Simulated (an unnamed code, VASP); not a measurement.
# Ga13Al3P16 at 3 levels of theory: results, times and hardware

The system is a periodic cell of composition Ga13Al3P16. A run at the HSE06 level (64 atoms, 1×1×1 k mesh) finished in 24 s in the unnamed code, on one NVIDIA GB300 GPU and 8 threads of an Arm Neoverse V2.

Cell: 64 atoms, space group P1, edges of 10.891 Å, angles of 90°, 20.19 Å³ per atom. Single points with forces, populations and analysis of states, computed with the unnamed code. Settings: a 1×1×1 k mesh; no spin polarisation. Each one ran with one NVIDIA GB300 GPU and 8 threads of an Arm Neoverse V2.

| Method | Basis | Gap (eV) | Largest force (eV/Å) | Wall time |
| --- | --- | --- | --- | --- |
| r²SCAN | PAW, 500 eV | 1.86 | 0.056 | 4.5 s |
| HSE06 | PAW, 420 eV | 2.28 | 0.098 | 24 s |

No ratio is drawn from the two times, since the runs differ in settings.

The cell is the same as above. Single points with forces and stress, run with VASP 6.6.1. Settings: plane waves to 520 eV with PAW (Al, Ga_d, P); no spin polarisation. Each run used one NVIDIA H100 GPU and 1 MPI rank on an AMD EPYC 7R13 (Zen 3).

| Method | k mesh | Gap (eV) | Pressure (GPa) | Largest force (eV/Å) | Notes |
| --- | --- | --- | --- | --- | --- |
| PBEsol | 1×1×1 shifted | 1.98 | −0.1 | 0.049 | symmetry off |
| r²SCAN | 1×1×1 | 1.87 | 1.0 | 0.078 | also fields on a grid |

r²SCAN includes a first step with PBE.

The HSE06 run was launched with `dft run in.yaml --threads 8 --pin off --max-ram 118750MiB --runs-dir r --events-out ev --progress --plain --backend cuda --devices 0,`.

Times are wall-clock times, each measured once on a host shared with other jobs, which makes it rough. Other jobs may have used the GPU too. The unnamed code was a development build of December 2026, and later builds may differ in speed. Gaps are read on the k mesh, which can miss the band edges. Results belong to these settings; their convergence is not shown here.
